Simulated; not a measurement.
# Timings for BSi2H3Cl: PBE, CCSD(T) and more

BSi2H3Cl (SMILES [SiH3]B=[Si-]Cl) has 7 atoms, and is taken here with a charge of −1 and with spin multiplicity 1. A run at the CCSD(T)/def2-TZVPPD level (235 basis functions) finished in 1.9 min, on 2 threads of an Arm Neoverse V2. Every run below took under five minutes.

Neighbour distances: Si–Cl 2.18 Å, B–Si 1.85 to 1.96 Å, Si–H 1.50 Å. Single points, computed with an electronic-structure code. Settings: def2-TZVPPD (235 functions). Each one ran with 2 threads of an Arm Neoverse V2.
- PBE-D4: 4.0 s; energy −1065.35414 hartree
- r²SCAN-D4: 7.5 s; energy −1065.77241 hartree
- B3LYP-D4: 5.5 s; energy −1065.95003 hartree
- PBE0-D4: 5.5 s; energy −1065.44513 hartree, HOMO–LUMO gap 2.44 eV
- ωB97M-V: 16 s; energy −1065.78781 hartree
- CCSD(T) (16 frozen orbitals): 1.9 min; energy −1064.42016 hartree, correlation energy −0.61777 hartree

With matching settings and hardware, r²SCAN-D4 took about 1.9 times as long as PBE-D4, ωB97M-V about 4.0 times and CCSD(T) about 28 times.

The CCSD(T) run was launched with `dft run in.yaml --threads 2 --pin off --events-out ev --progress --plain --max-ram 4352MiB`.

Each time is the wall time of a single run on a host shared with other jobs, which makes it rough. The times of the program are those of a development build of December 2026. Unless noted, its times include a search for a lower state from other starts. Results belong to these settings; their convergence is not shown here.
